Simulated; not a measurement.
# Timings for C2CaN: HF and r²SCAN

C2CaN (SMILES [C][N]1[C][Ca]1) has 4 atoms, and is taken here as neutral and with spin multiplicity 2. A run at the r²SCAN-D4/def2-SVP level (66 basis functions) needed 2.7 s, on 2 threads of an Arm Neoverse V1. Every run below took under ten seconds.

Neighbour distances: Ca–N 2.77 Å, Ca–C 2.29 Å, C–N 1.21 to 1.28 Å. Single points, run with an electronic-structure code. Settings: unrestricted. Hardware for each run: 2 threads of an Arm Neoverse V1.

| Method | Basis | Energy (hartree) | Wall time | Notes |
| --- | --- | --- | --- | --- |
| r²SCAN-D4 | def2-SVP (66 functions) | −808.08050 | 2.7 s | no search from other starts |
| HF | STO-3G (28 functions) | −798.34220 | 0.34 s |  |

No cost ratio is given, since the runs differ in settings. ⟨S²⟩ of the unrestricted determinant reaches 1.91, against 0.75 for a pure spin state.

The r²SCAN-D4/def2-SVP run was launched with `dft run input.yaml --threads 2 --pin off --max-ram 4350MiB --events-out events.jsonl --progress --plain --runs-dir runs`.

Each time is the wall time of a single run on a host shared with other jobs, which makes it rough. The program was a development build of December 2026, and later builds may differ in speed. Unless noted, its times include a search for a lower state from other starts. Results belong to these settings; their convergence is not shown here.
